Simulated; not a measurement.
# What r²SCAN and CCSD(T) cost for Ge2SiH7F

Ge2SiH7F (SMILES [F][GeH2][SiH2][GeH3]) has 11 atoms, and is taken here as neutral and with spin multiplicity 1. A run at the CCSD(T)/def2-SVP level (131 basis functions) finished in 24 s, on 2 threads of an Intel Xeon Platinum 8259CL (Cascade Lake). Every run below took under a minute.

Neighbour distances: Ge–Si 2.38 to 2.39 Å, Ge–F 1.76 Å, Ge–H 1.54 Å, Si–H 1.50 Å. Single points, computed with an electronic-structure code. Each run used 2 threads of an Intel Xeon Platinum 8259CL (Cascade Lake).
- MP2 (def2-TZVPP, 267 functions; 24 frozen orbitals): 12 s; energy −4544.17058 hartree, correlation energy −0.89991 hartree
- CCSD(T) (def2-SVP, 131 functions; 24 frozen orbitals): 24 s; energy −4543.32289 hartree, correlation energy −0.81327 hartree

No cost ratio is given, since the runs differ in settings.

Another geometry was used too. Neighbour distances: Ge–Si 2.34 to 2.36 Å, Ge–F 1.77 Å, Ge–H 1.50 to 1.52 Å, Si–H 1.47 Å. Single point, computed with an electronic-structure code. Settings: def2-SVP (131 functions); no search from other starts. r²SCAN-D4 took 2.6 s on 2 threads of an Intel Xeon Platinum 8259CL (Cascade Lake). Result: energy −4546.79629 hartree, HOMO–LUMO gap 6.02 eV.

The CCSD(T)/def2-SVP run was launched with `dft run input.yaml --threads 2 --pin off --max-ram 5220MiB --events-out events.jsonl --progress --plain --runs-dir runs`.

Times are wall-clock times, each measured once on a shared host, where other jobs can slow it. The times of the program are those of a development build of December 2026. Unless noted, its times include a search for a lower state from other starts. Results belong to these settings; their convergence is not shown here.
